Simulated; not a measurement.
# The cost of calculations on YSF

The system is a crystal of composition YSF. A run at the PBE0 level (12 atoms, 6×6×2 k mesh) took 3.1 min, on 4 threads of an Intel Xeon Platinum 8488C (Sapphire Rapids).

Starting cell: 12 atoms, space group P6_3/mmc, edges of 4.062, 4.062 and 16.693 Å, angles of 90°, 90° and 120°, 19.88 Å³ per atom. Relaxations of cell and atoms, run with an electronic-structure code. Settings: a 6×6×2 k mesh; no spin polarisation.

| Method | Basis | Relaxed volume (Å³/atom) | Gap (eV) | Wall time | Hardware |
| --- | --- | --- | --- | --- | --- |
| PBE | PAW, 420 eV | 20.04 | 2.58 | 62 s | 1 thread, Arm Neoverse V2 |
| r²SCAN | PAW (an earlier set), 500 eV | 19.77 | 2.97 | 47 s | 4 threads, Intel Xeon Platinum 8488C (Sapphire Rapids) |

No cost ratio is given, since the runs differ in hardware and settings.

Another cell: 12 atoms, space group P6_3/mmc, edges of 4.040, 4.040 and 16.780 Å, angles of 90°, 90° and 120°, 19.77 Å³ per atom. Single point with forces, stress, DOS, Bader charges, populations and fields on a grid, run with an electronic-structure code. Settings: plane waves to 420 eV with PAW (an earlier set); a 6×6×2 k mesh; no spin polarisation. PBE0 took 3.1 min on 4 threads of an Intel Xeon Platinum 8488C (Sapphire Rapids). Result: gap 4.29 eV, pressure −0.2 GPa, largest force 0.082 eV/Å.

The PBE0 run was launched with `dft run input.yaml --threads 4 --pin off --max-ram 10240MiB --backend cpu --events-out ev --progress --plain --runs-dir out`.

Times are wall-clock times, each measured once on a shared host, where other jobs can slow it. The times of the program are those of a development build of December 2026. Gaps are read on the k mesh, which can miss the band edges. Results belong to these settings; their convergence is not shown here.
